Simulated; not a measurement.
# C4H6N2O at 3 levels of theory: results, times and hardware

C4H6N2O (SMILES Cc1n[nH]cc1O) has 13 atoms, and is taken here as neutral and with spin multiplicity 1. A run at the CCSD(T)/def2-SVP level (128 basis functions) needed 26 s, on 2 threads of an Intel Xeon at 2.7 GHz. Every run below took under a minute.

Neighbour distances include: C–O 1.35 Å, N–N 1.32 Å, C–N 1.33 to 1.36 Å, C–C 1.38 to 1.49 Å. Single points, computed with an electronic-structure code. Each one ran with 2 threads of an Intel Xeon at 2.7 GHz.

| Method | Basis | Energy (hartree) | Correlation energy (hartree) | Wall time | Notes |
| --- | --- | --- | --- | --- | --- |
| MP2 | def2-TZVPP (301 functions) | −340.11052 | −1.29226 | 15 s | 7 frozen orbitals |
| CCSD(T) | def2-SVP (128 functions) | −339.55390 | −1.12421 | 26 s | 7 frozen orbitals |

No cost ratio is given, since the runs differ in settings.

Another geometry was used too. Neighbour distances include: C–O 1.36 Å, N–N 1.33 Å, C–N 1.32 to 1.36 Å, C–C 1.38 to 1.49 Å. Single point, run with an electronic-structure code. Settings: def2-SVP (128 functions); no search from other starts. r²SCAN-D4 took 3.3 s on 2 threads of an Intel Xeon at 2.7 GHz. Result: energy −340.29918 hartree.

The CCSD(T)/def2-SVP run was launched with `dft run input.yaml --threads 2 --pin off --max-ram 4350MiB --events-out events.jsonl --progress --plain --runs-dir runs`.

Times are wall-clock times, each measured once on a host shared with other jobs, which makes it rough. The program was a development build of December 2026, and later builds may differ in speed. Unless noted, its times include a search for a lower state from other starts. Results belong to these settings; their convergence is not shown here.
